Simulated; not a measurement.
# How long does CCSD(T) take for C6H5NS?

C6H5NS (SMILES N#CC1=CCC(S)=C1) has 13 atoms, and is taken here as neutral and with spin multiplicity 1. A run at the CCSD(T)/def2-SVP level (141 basis functions) needed 69 s, on 2 threads of an Arm Neoverse V1. Every run below took under five minutes.

Neighbour distances include: C–S 1.76 Å, C–N 1.16 Å, C–C 1.36 to 1.51 Å, S–H 1.35 Å. Single points, computed with an electronic-structure code. Each one ran with 2 threads of an Arm Neoverse V1.

| Method | Basis | Energy (hartree) | Correlation energy (hartree) | Wall time | Notes |
| --- | --- | --- | --- | --- | --- |
| MP2 | def2-TZVPP (329 functions) | −683.46884 | −1.30129 | 27 s | 12 frozen orbitals |
| CCSD(T) | def2-SVP (141 functions) | −682.87163 | −1.16018 | 69 s | 12 frozen orbitals |

No cost ratio is given, since the runs differ in settings.

Another geometry was used too. Neighbour distances include: C–S 1.75 Å, C–N 1.15 Å, C–C 1.35 to 1.50 Å, S–H 1.33 Å. Single point, computed with an electronic-structure code. Settings: def2-SVP (141 functions); no search from other starts. r²SCAN-D4 took 4.8 s on 2 threads of an Arm Neoverse V1. Result: energy −684.01032 hartree, HOMO–LUMO gap 3.11 eV.

The CCSD(T)/def2-SVP run was launched with `dft run input.yaml --threads 2 --pin off --max-ram 5220MiB --events-out events.jsonl --progress --plain --runs-dir runs`.

Times are wall-clock times, each measured once on a shared host, where other jobs can slow it. The times of the program are those of a development build of December 2026. Unless noted, its times include a search for a lower state from other starts. The results hold for the settings shown, and need not be converged.
